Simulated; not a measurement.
# How long does CCSD(T) take for GeNH4?

GeNH4 has 6 atoms, and is taken here with a charge of +1 and with spin multiplicity 1. A run at the CCSD(T)/def2-TZVPP level (135 basis functions) took 14 s, on 2 threads of an Arm Neoverse V1. Every run below took under a minute.

Neighbour distances: Ge–N 2.11 Å, Ge–H 1.59 Å, N–H 1.02 Å. Single points, computed with an electronic-structure code. Settings: def2-TZVPP (135 functions). Each run used 2 threads of an Arm Neoverse V1.
- PBE-D4: 1.1 s; energy −2133.53036 hartree
- r²SCAN-D4: 2.7 s; energy −2133.86613 hartree
- B3LYP-D4: 2.1 s; energy −2133.97206 hartree
- PBE0-D4: 1.9 s; energy −2133.58621 hartree, HOMO–LUMO gap 4.50 eV
- ωB97M-V: 4.6 s; energy −2133.76971 hartree
- CCSD(T) (10 frozen orbitals): 14 s; energy −2132.40618 hartree, correlation energy −0.47980 hartree

At the same numerical settings on the same kind of machine, r²SCAN-D4 took about 2.3 times as long as PBE-D4, ωB97M-V about 4.0 times and CCSD(T) about 12 times.

The CCSD(T) run was launched with `dft run in.yaml --threads 2 --pin off --events-out ev --progress --plain --max-ram 4352MiB`.

Each time is the wall time of a single run on a shared host, where other jobs can slow it. The program was a development build of December 2026, and later builds may differ in speed. Unless noted, its times include a search for a lower state from other starts. The results hold for the settings shown, and need not be converged.
